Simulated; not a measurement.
The cost of calculations on MoSBr4

MoSBr4 has 6 atoms, and is taken here as neutral and with spin multiplicity 1. A run at the RPA@PBE/def2-TZVP level (269 basis functions) needed 18 s, on 4 threads of an Arm Neoverse V2, building on an earlier run. Every run below took under a minute.

Neighbour distances: Mo–Br 2.47 Å, Mo–S 2.09 Å. Single points, computed with an electronic-structure code. Settings: no search from other starts. Each run used 4 threads of an Arm Neoverse V2.

Method     Basis                      Energy (hartree)  Correlation energy (hartree)  HOMO–LUMO gap (eV)  Wall time  Notes
PBE-D4     def2-TZVP (269 functions)  −10761.61052      –                             0.95                6.5 s      core potential; started from an earlier run
r²SCAN-D4  def2-TZVP (269 functions)  −10763.22766      –                             1.14                18 s       core potential; started from an earlier run
HF         STO-3G (108 functions)     −14508.03102      –                             9.59                2.7 s
PBE0-D4    def2-TZVP (269 functions)  −10761.91519      –                             2.59                19 s       core potential; started from an earlier run
ωB97X-V    def2-TZVP (269 functions)  −10762.16365      –                             6.59                37 s       core potential; started from an earlier run
PBE-QIDH   def2-TZVP (269 functions)  −10760.50040      –                             –                   28 s       41 frozen orbitals; core potential; started from an earlier run
MP2        def2-TZVP (269 functions)  −10756.70118      −1.86265                      –                   33 s       41 frozen orbitals; core potential; started from an earlier run
RPA@PBE    def2-TZVP (269 functions)  −10757.30594      −2.58479                      –                   18 s       41 frozen orbitals; core potential; started from an earlier run

No ratio to PBE-D4/def2-TZVP is drawn for the higher levels, because of a start from an earlier run.

The RPA@PBE/def2-TZVP run was launched with:
    dft run in.yaml --threads 4 --pin off --events-out ev --progress --plain --max-ram 4787MiB

Times are wall-clock times, each measured once on a shared host, where other jobs can slow it. The times of the program are those of a development build of December 2026. The results hold for the settings shown, and need not be converged.
